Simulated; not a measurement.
# What PBE and r²SCAN cost for MgTl3

The system is a crystal of composition MgTl3. A run at the r²SCAN level (4 atoms, 10×10×10 k mesh) took 2.8 min, on 1 thread of an Arm Neoverse V1.

Cell: 4 atoms, space group Fm-3m, edges of 5.457 Å, angles of 60°, 28.72 Å³ per atom. Single points with forces and stress, run with an electronic-structure code. Settings: no spin polarisation. Hardware for each run: 1 thread of an Arm Neoverse V1.

| Method | Basis | k mesh | Gap (eV) | Pressure (GPa) | Wall time | Notes |
| --- | --- | --- | --- | --- | --- | --- |
| PBE | PAW, 420 eV | 4×4×4 | none | 0.0 | 1.8 s |  |
| r²SCAN | PAW, 500 eV | 10×10×10 | none | −1.0 | 2.8 min | also analysis of states |

No cost ratio is given, since the runs differ in settings.

The r²SCAN run was launched with `dft run input.yaml --threads 1 --pin off --max-ram 3072MiB --backend cpu --events-out ev --progress --plain --runs-dir out`.

Times are wall-clock times, each measured once on a host shared with other jobs, which makes it rough. The program was a development build of December 2026, and later builds may differ in speed. The results hold for the settings shown, and need not be converged.
